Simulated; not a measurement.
# Li31ScF31 at 2 levels of theory: results, times and hardware

The system is a supercell of composition Li31ScF31 with a charge of +1 per cell. A run at the HSE06 level (63 atoms, 1×1×1 shifted k mesh) finished in 1.8 min, on 8 threads of an Arm Neoverse V1.

Cell: 63 atoms, edges of 8.015 Å, angles of 90°, 8.17 Å³ per atom. Single point with forces, populations and analysis of states, run with an electronic-structure code. Settings: plane waves to 420 eV with PAW; a 1×1×1 shifted k mesh; no spin polarisation; symmetry off. HSE06 took 1.8 min on 8 threads of an Arm Neoverse V1. Result: gap 2.45 eV, largest force 0.151 eV/Å.

Starting cell: 63 atoms, edges of 8.015 Å, angles of 90°, 8.17 Å³ per atom. Its atoms' positions may differ from those above. Relaxation of the atoms, computed with an electronic-structure code. Further output: populations. Settings: plane waves to 420 eV with PAW; a 1×1×1 shifted k mesh; no spin polarisation; symmetry off. PBEsol took 39 s on 8 threads of an Intel Xeon Platinum 8259CL (Cascade Lake). Result: gap 0.11 eV.

The HSE06 run was launched with `dft run in.yaml --threads 8 --pin off --max-ram 13300MiB --runs-dir r --events-out ev --progress --plain`.

Times are wall-clock times, each measured once on a shared host, where other jobs can slow it. The program was a development build of December 2026, and later builds may differ in speed. Gaps lie between the cell's highest filled and lowest empty level on the k mesh. The 1×1×1 mesh is coarse, and a denser one would cost more. The results hold for the settings shown, and need not be converged.
